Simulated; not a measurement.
# C6O6Ru2Te2: results and run times by method

C6O6Ru2Te2 has 16 atoms, and is taken here as neutral and with spin multiplicity 3, which need not be its ground state. A run at the PBE0-D4/def2-SVP level (282 basis functions) took 61 s, on 4 threads of an Arm Neoverse V1. Every run below took under five minutes.

Neighbour distances include: Te–Te 2.74 Å, Ru–Te 2.75 Å, Ru–Ru 2.86 Å, Ru–C 1.88 to 1.90 Å. Single points, computed with an electronic-structure code. Settings: def2-SVP (282 functions); unrestricted; no search from other starts; core potential. Each one ran with 4 threads of an Arm Neoverse V1.

| Method | Energy (hartree) | Wall time | Notes |
| --- | --- | --- | --- |
| PBE-D4 | −1405.00080 | 29 s | started from an earlier run |
| r²SCAN-D4 | −1405.56801 | 56 s | started from an earlier run |
| PBE0-D4 | −1404.85253 | 61 s |  |

No ratio to PBE-D4 is drawn for r²SCAN-D4 or PBE0-D4, because of different settings or a start from an earlier run.

The PBE0-D4 run was launched with `dft run in.yaml --threads 4 --pin off --events-out ev --progress --plain --max-ram 6963MiB`.

Each time is the wall time of a single run on a host shared with other jobs, which makes it rough. The program was a development build of December 2026, and later builds may differ in speed. The results hold for the settings shown, and need not be converged.
